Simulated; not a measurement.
Timings for C3H9AlS: r²SCAN and CAM-B3LYP

C3H9AlS (SMILES C[CH2][Al]([CH3])[SH]) has 14 atoms, and is taken here as neutral and with spin multiplicity 3, which need not be its ground state. A run at the CAM-B3LYP/aug-cc-pVDZ level (204 basis functions) took 65 s, on 4 threads of an Intel Xeon 6975P-C (Granite Rapids). Every run below took under five minutes.

Neighbour distances include: Al–S 2.21 Å, Al–C 1.98 to 2.01 Å, C–C 1.54 Å, S–H 1.33 Å. Single point, computed with an electronic-structure code. Settings: def2-SVP (123 functions); unrestricted; no search from other starts. r²SCAN-D4 took 6.0 s on 2 threads of an Intel Xeon Platinum 8259CL (Cascade Lake). Result: energy −759.81834 hartree.

Another geometry was used too. Neighbour distances include: Al–S 2.31 Å, Al–C 2.05 to 2.06 Å, C–C 1.60 Å, S–H 1.41 Å. The geometry need not be a minimum. Single point with forces, computed with an electronic-structure code. Settings: aug-cc-pVDZ (204 functions); restricted open-shell. CAM-B3LYP took 65 s on 4 threads of an Intel Xeon 6975P-C (Granite Rapids). Result: energy −760.14487 hartree, dipole 4.00 D.

The CAM-B3LYP/aug-cc-pVDZ run was launched with:
    dft run in.yaml --threads 4 --pin off --events-out ev --progress --plain --max-ram 10444MiB

Times are wall-clock times, each measured once on a shared host, where other jobs can slow it. The program was a development build of December 2026, and later builds may differ in speed. Unless noted, its times include a search for a lower state from other starts. The results hold for the settings shown, and need not be converged.
